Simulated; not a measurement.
# How long does B2PLYP take for CoCl?

CoCl has 2 atoms, and is taken here as neutral and with spin multiplicity 3, which need not be its ground state. A run at the B2PLYP/def2-QZVPP level (170 basis functions) needed 7.5 s, on one NVIDIA H100 GPU and 2 threads of an AMD EPYC 7R13 (Zen 3). Every run below took under five minutes.

Neighbour distances: Co–Cl 2.09 Å. Single points, computed with an electronic-structure code. Settings: unrestricted.

| Method | Basis | Energy (hartree) | Correlation energy (hartree) | Dipole (D) | Wall time | Hardware | Notes |
| --- | --- | --- | --- | --- | --- | --- | --- |
| PBE | def2-SVP (49 functions) | −1842.20555 | – | – | 9.0 s | 1 thread, Intel Xeon 6975P-C (Granite Rapids) |  |
| revPBE | def2-SVP (49 functions) | −1842.45168 | – | – | 9.5 s | 1 thread, Intel Xeon 6975P-C (Granite Rapids) |  |
| r²SCAN | def2-SVP (49 functions) | −1842.59696 | – | 4.41 | 19 s | 1 thread, Intel Xeon 6975P-C (Granite Rapids) | also forces |
| HF | def2-SVP (49 functions) | −1840.60275 | – | – | 3.0 s | 1 thread, Intel Xeon 6975P-C (Granite Rapids) |  |
| B3LYP | def2-SVP (49 functions) | −1842.69320 | – | – | 5.5 s | 1 thread, Intel Xeon 6975P-C (Granite Rapids) |  |
| CAM-B3LYP | def2-SVP (49 functions) | −1842.73267 | – | – | 6.5 s | 1 thread, Intel Xeon 6975P-C (Granite Rapids) |  |
| ωB97M-V | def2-SVP (49 functions) | −1842.54368 | – | 4.87 | 20 s | 1 thread, Intel Xeon 6975P-C (Granite Rapids) | also forces |
| B2PLYP | def2-SVP (49 functions) | −1842.17276 | – | – | 9.0 s | 1 thread, Intel Xeon 6975P-C (Granite Rapids) | 14 frozen orbitals |
| B2PLYP | def2-QZVPP (170 functions) | −1842.64516 | – | – | 7.5 s | 1 × NVIDIA H100 + 2 threads, AMD EPYC 7R13 (Zen 3) | 14 frozen orbitals |
| RPA@PBE | def2-SVP (49 functions) | −1841.04275 | −0.53333 | – | 9.0 s | 1 thread, Intel Xeon 6975P-C (Granite Rapids) | 14 frozen orbitals |
| BCCD(T) | def2-SVP (49 functions) | −1841.02970 | −0.42695 | – | 52 s | 1 thread, Intel Xeon 6975P-C (Granite Rapids) | 10 frozen orbitals; also forces |
| CCSDT(Q) | def2-SVP (49 functions) | −1840.90872 | −0.30596 | – | 2.1 min | 1 thread, Intel Xeon 6975P-C (Granite Rapids) | 14 frozen orbitals |

No ratio to PBE/def2-SVP is drawn for the higher levels, because of different hardware or settings or searches for a lower state. ⟨S²⟩ of the unrestricted determinant reaches 2.97, against 2.00 for a pure spin state. The T1 diagnostic reaches 0.084, so coupled cluster is less dependable here than usual. A busy host probably lengthened the run of B2PLYP/def2-QZVPP.

The B2PLYP/def2-QZVPP run was launched with `dft run in.yaml --threads 2 --pin off --events-out ev --progress --plain --max-ram 16896MiB --backend cuda --devices 0, --max-vram 18GiB`.

Each time is the wall time of a single run on a shared host, where other jobs can slow it. Other jobs may have used the GPU too. The times of the program are those of a development build of December 2026. Unless noted, its times include a search for a lower state from other starts. Results belong to these settings; their convergence is not shown here.
